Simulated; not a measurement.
MgV2C4O12: results and run times by method

The system is a periodic cell of composition MgV2C4O12. A run at the r²SCAN level (19 atoms, 6×4×3 k mesh) took 9.0 min, on 2 threads of an Intel Xeon at 2.5 GHz (Skylake/Cascade Lake).

Cell: 19 atoms, space group P-1, edges of 4.447, 5.983 and 7.708 Å, angles of 87.8°, 88.5° and 88°, 10.78 Å³ per atom. Single points with forces, stress, populations and field gradients, computed with an electronic-structure code. Settings: a 6×4×3 k mesh; spin-polarised. Each one ran with 2 threads of an Intel Xeon at 2.5 GHz (Skylake/Cascade Lake).

Method  Basis        Gap (eV)  Pressure (GPa)  Largest force (eV/Å)  Net moment (μB)  Wall time  Notes
PBE+U   PAW, 420 eV  2.20      0.6             0.446                 0.00             10 min     U = 4.1 eV on V
r²SCAN  PAW, 500 eV  0.73      −5.6            0.601                 4.00             9.0 min

No ratio is drawn from the two times, since the runs differ in settings.

The r²SCAN run was launched with:
    dft run input.yaml --threads 2 --pin off --max-ram 5120MiB --backend cpu --events-out ev --progress --plain --runs-dir out

Times are wall-clock times, each measured once on a shared host, where other jobs can slow it. The times of the program are those of a development build of December 2026. With spin, its times can include a search for a lower state. Gaps are read on the k mesh, which can miss the band edges. Results belong to these settings; their convergence is not shown here.
